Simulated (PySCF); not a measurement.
# The cost of calculations on C8H16Si

C8H16Si (SMILES C=C[Si](C=C)(CC)CC) has 25 atoms, and is taken here as neutral and with spin multiplicity 1. An NMR calculation at the PBE0/pcSseg-1 level (240 basis functions) needed 31 s in PySCF, on 2 threads of an Intel Xeon 6975P-C (Granite Rapids).

Neighbour distances: Si–C 1.88 to 1.89 Å, C–C 1.34 to 1.53 Å, C–H 1.10 to 1.11 Å. NMR calculations, run with PySCF 2.14.0 (with in-house routines). Settings: pcSseg-1 (240 functions); density fitting. Hardware for each run: 2 threads of an Intel Xeon 6975P-C (Granite Rapids).

| Method | Mean C shielding (ppm) | Mean H shielding (ppm) | HOMO–LUMO gap (eV) | Wall time | Notes |
| --- | --- | --- | --- | --- | --- |
| KT2 | 111.7 | 28.31 | 4.87 | 29 s |  |
| PBE0 | 108.1 | 28.38 | 6.97 | 31 s | also field gradients and fields on a grid |

No ratio is drawn from the two times, since the runs differ in settings.

Times are wall-clock times, each measured once on a host shared with other jobs, which makes it rough. The results hold for the settings shown, and need not be converged.
